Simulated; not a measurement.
# Mo2Se4: results and run times by method

Mo2Se4 has 6 atoms, and is taken here with a charge of +1 and with spin multiplicity 2. A run at the RPA@PBE/def2-TZVP level (272 basis functions) finished in 26 s, on 4 threads of an Intel Xeon Platinum 8259CL (Cascade Lake), building on an earlier run. Every run below took under five minutes.

Neighbour distances: Mo–Mo 2.43 Å, Mo–Se 2.38 to 2.48 Å, Se–Se 2.33 Å. Single points, computed with an electronic-structure code. Settings: unrestricted; no search from other starts. Each one ran with 4 threads of an Intel Xeon Platinum 8259CL (Cascade Lake).

| Method | Basis | Energy (hartree) | Correlation energy (hartree) | Wall time | Notes |
| --- | --- | --- | --- | --- | --- |
| PBE-D4 | def2-TZVP (272 functions) | −9741.23284 | – | 18 s | core potential; started from an earlier run; also forces |
| r²SCAN-D4 | def2-TZVP (272 functions) | −9742.60676 | – | 35 s | core potential; started from an earlier run |
| HF | STO-3G (126 functions) | −17366.27220 | – | 30 s |  |
| B3LYP-D4 | def2-TZVP (272 functions) | −9742.74414 | – | 51 s | core potential; started from an earlier run |
| PBE0-D4 | def2-TZVP (272 functions) | −9741.40816 | – | 40 s | core potential; started from an earlier run |
| r²SCANh-D4 | def2-TZVP (272 functions) | −9742.53871 | – | 46 s | core potential; started from an earlier run |
| MP2 | def2-TZVP (272 functions) | −9736.15296 | −1.79075 | 60 s | 36 frozen orbitals; core potential; started from an earlier run |
| RPA@PBE | def2-TZVP (272 functions) | −9736.90758 | −2.81650 | 26 s | 36 frozen orbitals; core potential; started from an earlier run |

No ratio to PBE-D4/def2-TZVP is drawn for the higher levels, since the runs differ in settings. ⟨S²⟩ of the unrestricted determinant reaches 4.53, against 0.75 for a pure spin state.

The RPA@PBE/def2-TZVP run was launched with `dft run in.yaml --threads 4 --pin off --events-out ev --progress --plain --max-ram 4787MiB`.

Times are wall-clock times, each measured once on a shared host, where other jobs can slow it. The times of the program are those of a development build of December 2026. The results hold for the settings shown, and need not be converged.
